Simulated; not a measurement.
How long does CCSDT(Q) take for CH2N?

CH2N has 4 atoms, and is taken here with a charge of +1 and with spin multiplicity 5, which need not be its ground state. A run at the CCSDT(Q)/cc-pVTZ level (88 basis functions) finished in 9.0 s, on one NVIDIA H100 GPU and 2 threads of an AMD EPYC 7R13 (Zen 3). Every run below took under a minute.

Neighbour distances: C–N 1.48 Å, C–H 1.09 Å. Single points, run with an electronic-structure code. Settings: unrestricted.

Method    Basis                       Energy (hartree)  Correlation energy (hartree)  Wall time  Hardware                                            Notes
PBE       cc-pVTZ (88 functions)      −93.28414         –                             1.1 s      1 × NVIDIA H100 + 2 threads, AMD EPYC 7R13 (Zen 3)
r²SCAN    cc-pVTZ (88 functions)      −93.36772         –                             1.4 s      1 × NVIDIA H100 + 2 threads, AMD EPYC 7R13 (Zen 3)
HF        cc-pVTZ (88 functions)      −92.97200         –                             0.28 s     1 thread, AMD EPYC 7R13 (Zen 3)
B3LYP     cc-pVTZ (88 functions)      −93.40695         –                             1.2 s      1 × NVIDIA H100 + 2 threads, AMD EPYC 7R13 (Zen 3)
PBE0      cc-pVTZ (88 functions)      −93.29965         –                             0.97 s     1 × NVIDIA H100 + 2 threads, AMD EPYC 7R13 (Zen 3)
ωB97M-V   cc-pVTZ (88 functions)      −93.36570         –                             1.5 s      1 × NVIDIA H100 + 2 threads, AMD EPYC 7R13 (Zen 3)
B2PLYP    cc-pVTZ (88 functions)      −93.33044         –                             1.5 s      1 × NVIDIA H100 + 2 threads, AMD EPYC 7R13 (Zen 3)  2 frozen orbitals
RPA@PBE   cc-pVTZ (88 functions)      −93.38079         −0.43803                      2.1 s      1 × NVIDIA H100 + 2 threads, AMD EPYC 7R13 (Zen 3)  2 frozen orbitals
CCSD(T)   cc-pVTZ (88 functions)      −93.22571         −0.25371                      2.0 s      1 × NVIDIA H100 + 2 threads, AMD EPYC 7R13 (Zen 3)  2 frozen orbitals
CCSD(T)   def2-QZVPP (174 functions)  −93.24567         −0.26677                      32 s       4 threads, AMD EPYC 7571                            2 frozen orbitals
CCSDT(Q)  cc-pVTZ (88 functions)      −93.22697         −0.25496                      9.0 s      1 × NVIDIA H100 + 2 threads, AMD EPYC 7R13 (Zen 3)  2 frozen orbitals

No ratio to PBE/cc-pVTZ is drawn for the higher levels, because of different hardware or settings or searches for a lower state. CCSDT(Q)/cc-pVTZ lies 1.26 millihartree below CCSD(T)/cc-pVTZ.

The CCSDT(Q)/cc-pVTZ run was launched with:
    dft run in.yaml --threads 2 --pin off --events-out ev --progress --plain --max-ram 16896MiB --backend cuda --devices 0, --max-vram 18GiB

Each time is the wall time of a single run on a host shared with other jobs, which makes it rough. Other jobs may have used the GPU too. The program was a development build of December 2026, and later builds may differ in speed. Unless noted, its times include a search for a lower state from other starts. Results belong to these settings; their convergence is not shown here.
